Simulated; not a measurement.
# InSnH4O2Cl: results and run times by method

InSnH4O2Cl has 9 atoms, and is taken here as neutral and with spin multiplicity 1. A run at the r²SCAN-D4/def2-SVP level (118 basis functions) took 1.6 s, on 2 threads of an Intel Xeon 6975P-C (Granite Rapids). Every run below took under ten seconds.

Neighbour distances include: Sn–Cl 2.61 Å, In–Cl 2.45 Å, Sn–O 2.00 to 2.40 Å, In–O 2.15 Å. Single points, run with an electronic-structure code. Hardware for each run: 2 threads of an Intel Xeon 6975P-C (Granite Rapids).
- r²SCAN-D4 (def2-SVP, 118 functions; no search from other starts; core potential): 1.6 s; energy −1017.37976 hartree, HOMO–LUMO gap 4.63 eV
- HF (STO-3G, 77 functions): 1.0 s; energy −12250.89085 hartree

No ratio is drawn from the two times, since the runs differ in settings.

The r²SCAN-D4/def2-SVP run was launched with `dft run input.yaml --threads 2 --pin off --max-ram 4350MiB --events-out events.jsonl --progress --plain --runs-dir runs`.

Times are wall-clock times, each measured once on a shared host, where other jobs can slow it. The times of the program are those of a development build of December 2026. Unless noted, its times include a search for a lower state from other starts. Results belong to these settings; their convergence is not shown here.
